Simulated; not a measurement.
C3H3ClSe: results and run times by method

C3H3ClSe (SMILES C=C=C(Cl)[SeH]) has 8 atoms, and is taken here as neutral and with spin multiplicity 1. A geometry optimisation at the MP2/def2-SVP level (107 basis functions) needed 1.9 min, on 1 thread of an Arm Neoverse V2. Every run below took under five minutes.

Neighbour distances at the start include: C–Se 1.92 Å, C–Cl 1.76 Å, C–C 1.32 Å, Se–H 1.49 Å. Geometry optimisations, computed with an electronic-structure code. Settings: def2-SVP (107 functions). Hardware for each run: 1 thread of an Arm Neoverse V2.

Method   Energy (hartree)  Correlation energy (hartree)  Dipole (D)  Wall time
PBE-D4   −2976.58930       –                             1.16        35 s
HF       −2974.07892       –                             1.72        41 s
PBE0-D4  −2976.70679       –                             1.32        55 s
MP2      −2974.83645       −0.75898                      –           1.9 min

No ratio to PBE-D4 is drawn for PBE0-D4 or MP2, because of possibly different numbers of steps.

The MP2 run was launched with:
    dft run input.yaml --threads 1 --pin off --max-ram 2560MiB --backend cpu --events-out ev --progress --plain --runs-dir out

Times are wall-clock times, each measured once on a host shared with other jobs, which makes it rough. The program was a development build of December 2026, and later builds may differ in speed. Unless noted, its times include a search for a lower state from other starts. The results hold for the settings shown, and need not be converged.
